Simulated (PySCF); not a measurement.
# The cost of calculations on C8H9

C8H9 (SMILES Cc1[c-]cc(C)cc1) has 17 atoms, and is taken here with a charge of −1 and with spin multiplicity 1. An NMR calculation at the PBE0/pcSseg-1 level (181 basis functions) needed 22 s in PySCF, on 1 thread of an Intel Xeon Platinum 8488C (Sapphire Rapids).

Neighbour distances: C–C 1.40 to 1.52 Å, C–H 1.10 to 1.11 Å. NMR calculation, computed with PySCF 2.14.0 (with in-house routines). Settings: pcSseg-1 (181 functions); density fitting. PBE0 took 22 s on 1 thread of an Intel Xeon Platinum 8488C (Sapphire Rapids). Result: mean C shielding 62.5 ppm, mean H shielding 27.51 ppm, HOMO–LUMO gap 4.16 eV.

The geometry is the same as above. Single point, run with PySCF 2.14.0 (with in-house routines). Settings: ma-def2-TZVP (334 functions); density fitting; continuum solvent, acetonitrile. ωB97X-D3(BJ) took 38 s on 1 thread of an Intel Xeon Platinum 8488C (Sapphire Rapids). Result: energy −310.58993 hartree, HOMO–LUMO gap 8.23 eV.

Each time is the wall time of a single run on a host shared with other jobs, which makes it rough. The results hold for the settings shown, and need not be converged.
